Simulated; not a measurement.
# What HF and r²SCAN cost for C2H4AlP

C2H4AlP has 8 atoms, and is taken here as neutral and with spin multiplicity 1. A run at the r²SCAN-D4/def2-SVP level (84 basis functions) finished in 2.2 s, on 2 threads of an Intel Xeon at 2.5 GHz (Skylake/Cascade Lake). Every run below took under ten seconds.

Neighbour distances include: Al–P 2.34 Å, C–P 1.65 Å, Al–C 2.45 Å, C–C 1.31 Å. Single points, computed with an electronic-structure code. Each run used 2 threads of an Intel Xeon at 2.5 GHz (Skylake/Cascade Lake).

| Method | Basis | Energy (hartree) | HOMO–LUMO gap (eV) | Wall time | Notes |
| --- | --- | --- | --- | --- | --- |
| r²SCAN-D4 | def2-SVP (84 functions) | −661.98287 | 3.15 | 2.2 s | no search from other starts |
| HF | STO-3G (32 functions) | −652.93588 | – | 0.35 s |  |

No ratio is drawn from the two times, since the runs differ in settings.

The r²SCAN-D4/def2-SVP run was launched with `dft run input.yaml --threads 2 --pin off --max-ram 4350MiB --events-out events.jsonl --progress --plain --runs-dir runs`.

Times are wall-clock times, each measured once on a host shared with other jobs, which makes it rough. The times of the program are those of a development build of December 2026. Unless noted, its times include a search for a lower state from other starts. Results belong to these settings; their convergence is not shown here.
